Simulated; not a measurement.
# Timings for C4H9ClGeO: r²SCAN, CCSD(T) and more

C4H9ClGeO (SMILES ClC1COC[CH]1[GeH3]) has 16 atoms, and is taken here as neutral and with spin multiplicity 1. A run at the CCSD(T)/def2-SVP level (165 basis functions) finished in 2.5 min, on 2 threads of an Arm Neoverse V1. Every run below took under five minutes.

Neighbour distances include: Ge–C 1.96 Å, C–Cl 1.78 Å, C–O 1.40 to 1.42 Å, C–C 1.52 to 1.53 Å. Single points, computed with an electronic-structure code. Each one ran with 2 threads of an Arm Neoverse V1.
- PBE0 (def2-SVPD, 240 functions; also forces): 21 s; energy −2769.01379 hartree, HOMO–LUMO gap 7.77 eV, dipole 1.06 D
- MP2 (def2-TZVPP, 371 functions; 19 frozen orbitals): 32 s; energy −2767.87925 hartree, correlation energy −1.36355 hartree
- CCSD(T) (def2-SVP, 165 functions; 19 frozen orbitals): 2.5 min; energy −2767.03666 hartree, correlation energy −1.20484 hartree

No ratio to PBE0/def2-SVPD is drawn for MP2/def2-TZVPP or CCSD(T)/def2-SVP, since the runs differ in settings.

Another geometry was used too. Neighbour distances include: Ge–C 1.99 Å, C–Cl 1.77 Å, C–O 1.41 Å, C–C 1.52 to 1.54 Å. Single point, computed with an electronic-structure code. Settings: def2-SVP (165 functions); no search from other starts. r²SCAN-D4 took 6.0 s on 2 threads of an Arm Neoverse V1. Result: energy −2769.49300 hartree, HOMO–LUMO gap 6.11 eV.

The CCSD(T)/def2-SVP run was launched with `dft run input.yaml --threads 2 --pin off --max-ram 5220MiB --events-out events.jsonl --progress --plain --runs-dir runs`.

Times are wall-clock times, each measured once on a shared host, where other jobs can slow it. The program was a development build of December 2026, and later builds may differ in speed. Unless noted, its times include a search for a lower state from other starts. Results belong to these settings; their convergence is not shown here.
